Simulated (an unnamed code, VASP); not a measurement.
# How long does r²SCAN take for LaCd?

The system is a crystal of composition LaCd. A run at the r²SCAN level (2 atoms, 9×9×9 k mesh) finished in 1.8 min in VASP, with 1 MPI rank on an Intel Xeon Platinum 8488C (Sapphire Rapids).

Starting cell: 2 atoms, space group Pm-3m, edges of 3.932 Å, angles of 90°, 30.40 Å³ per atom. Relaxation of cell and atoms, run with the unnamed code. Settings: plane waves to 420 eV with PAW; a 14×14×14 k mesh; no spin polarisation; PBE. Result: relaxed volume 30.60 Å³/atom, no gap.

Another cell: 2 atoms, space group Pm-3m, edges of 3.960 Å, angles of 90°, 31.05 Å³ per atom. Single point, run with VASP 6.6.1. Settings: plane waves to 550 eV with PAW (Cd, La); a 9×9×9 k mesh; no spin polarisation. r²SCAN took 1.8 min with 1 MPI rank on an Intel Xeon Platinum 8488C (Sapphire Rapids). Result: no gap, pressure −0.9 GPa.

The time of r²SCAN includes a first step with PBE, which took 20 s.

Each step of the r²SCAN run was launched with `mpirun -np 1 vasp_std > vasp.out`.

Times are wall-clock times, each measured once on a host shared with other jobs, which makes it rough. Results belong to these settings; their convergence is not shown here.
